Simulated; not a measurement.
# Timings for Mo3H3Se9: PBE, RPA@PBE and more

Mo3H3Se9 has 15 atoms, and is taken here as neutral and with spin multiplicity 4, which need not be its ground state. A run at the RPA@PBE/def2-SVP level (396 basis functions) finished in 13 s, on one NVIDIA H100 GPU and 2 threads of an AMD EPYC 7R13 (Zen 3), building on an earlier run. Every run below took under a minute.

Neighbour distances: Mo–Mo 2.70 to 2.91 Å, Mo–Se 2.34 to 2.69 Å, Se–Se 2.39 to 2.78 Å, Se–H 1.49 to 1.50 Å. Single points, run with an electronic-structure code. Settings: unrestricted; no search from other starts; core potential; started from an earlier run. Each one ran with one NVIDIA H100 GPU and 2 threads of an AMD EPYC 7R13 (Zen 3).

| Method | Basis | Energy (hartree) | Correlation energy (hartree) | Wall time | Notes |
| --- | --- | --- | --- | --- | --- |
| PBE-D4 | def2-TZVP (570 functions) | −21817.92548 | – | 15 s | density fitting |
| r²SCAN-D4 | def2-TZVP (570 functions) | −21821.02461 | – | 15 s | density fitting |
| HF | def2-TZVP (570 functions) | −21803.23167 | – | 25 s | density fitting |
| B3LYP-D4 | def2-TZVP (570 functions) | −21821.37984 | – | 18 s | density fitting |
| PBE0-D4 | def2-TZVP (570 functions) | −21818.41355 | – | 20 s | density fitting |
| PBE-QIDH | def2-TZVP (570 functions) | −21815.23686 | – | 35 s | 81 frozen orbitals; density fitting |
| MP2 | def2-SVP (396 functions) | −21803.88637 | −3.40388 | 21 s | 81 frozen orbitals |
| RPA@PBE | def2-SVP (396 functions) | −21804.95646 | −4.75056 | 13 s | 81 frozen orbitals |

No ratio to PBE-D4/def2-TZVP is drawn for the higher levels, because of different settings or a start from an earlier run. ⟨S²⟩ of the unrestricted determinant reaches 5.60, against 3.75 for a pure spin state.

The RPA@PBE/def2-SVP run was launched with `dft run in.yaml --threads 2 --pin off --events-out ev --progress --plain --max-ram 32768MiB --backend cuda --devices 0, --max-vram 18GiB`.

Each time is the wall time of a single run on a shared host, where other jobs can slow it. Other jobs may have used the GPU too. The program was a development build of December 2026, and later builds may differ in speed. The results hold for the settings shown, and need not be converged.
